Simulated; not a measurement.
# In2H2Cl2F2: results and run times by method

In2H2Cl2F2 has 8 atoms, and is taken here as neutral and with spin multiplicity 1. A run at the CCSD(T)/def2-SVP level (126 basis functions) finished in 41 s, on 2 threads of an Arm Neoverse V1. Every run below took under a minute.

Neighbour distances include: In–In 3.47 Å, In–Cl 2.40 Å, In–F 2.07 to 2.30 Å, In–H 1.70 Å. No bond of normal length joins HCl and In2HClF2, which come within 2.11 Å. Single points, computed with an electronic-structure code. Settings: core potential. Hardware for each run: 2 threads of an Arm Neoverse V1.
- PBE0 (def2-SVPD, 180 functions; also forces): 11 s; energy −1500.84899 hartree, HOMO–LUMO gap 6.22 eV, dipole 2.54 D
- MP2 (def2-TZVPP, 274 functions; 20 frozen orbitals): 14 s; energy −1499.25217 hartree, correlation energy −1.46717 hartree
- CCSD(T) (def2-SVP, 126 functions; 20 frozen orbitals): 41 s; energy −1498.09454 hartree, correlation energy −0.88142 hartree

No ratio to PBE0/def2-SVPD is drawn for MP2/def2-TZVPP or CCSD(T)/def2-SVP, since the runs differ in settings.

The CCSD(T)/def2-SVP run was launched with `dft run input.yaml --threads 2 --pin off --max-ram 6090MiB --events-out events.jsonl --progress --plain --runs-dir runs`.

Times are wall-clock times, each measured once on a shared host, where other jobs can slow it. The program was a development build of December 2026, and later builds may differ in speed. Unless noted, its times include a search for a lower state from other starts. Results belong to these settings; their convergence is not shown here.
